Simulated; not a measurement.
# The cost of calculations on Sn3H4

Sn3H4 has 7 atoms, and is taken here with a charge of −1 and with spin multiplicity 2. A run at the PBE0-D4/def2-TZVPD level (204 basis functions) took 7.5 s, on 4 threads of an Arm Neoverse V2, building on an earlier run.

Neighbour distances: Sn–Sn 3.00 to 3.14 Å, Sn–H 1.90 Å. Single points, run with an electronic-structure code. Settings: def2-TZVPD (204 functions); unrestricted; no search from other starts; core potential; started from an earlier run. Each run used 4 threads of an Arm Neoverse V2.
- PBE-D4: 4.1 s; energy −645.36238 hartree
- r²SCAN-D4: 9.5 s; energy −645.60238 hartree
- PBE0-D4: 7.5 s; energy −645.37906 hartree

No ratio to PBE-D4 is drawn for r²SCAN-D4 or PBE0-D4, because of a start from an earlier run. The highest filled level lies above zero in at least one run, where the extra charge is then held only by the finite basis.

The PBE0-D4 run was launched with `dft run in.yaml --threads 4 --pin off --events-out ev --progress --plain --max-ram 3916MiB`.

Times are wall-clock times, each measured once on a host shared with other jobs, which makes it rough. The program was a development build of December 2026, and later builds may differ in speed. The results hold for the settings shown, and need not be converged.
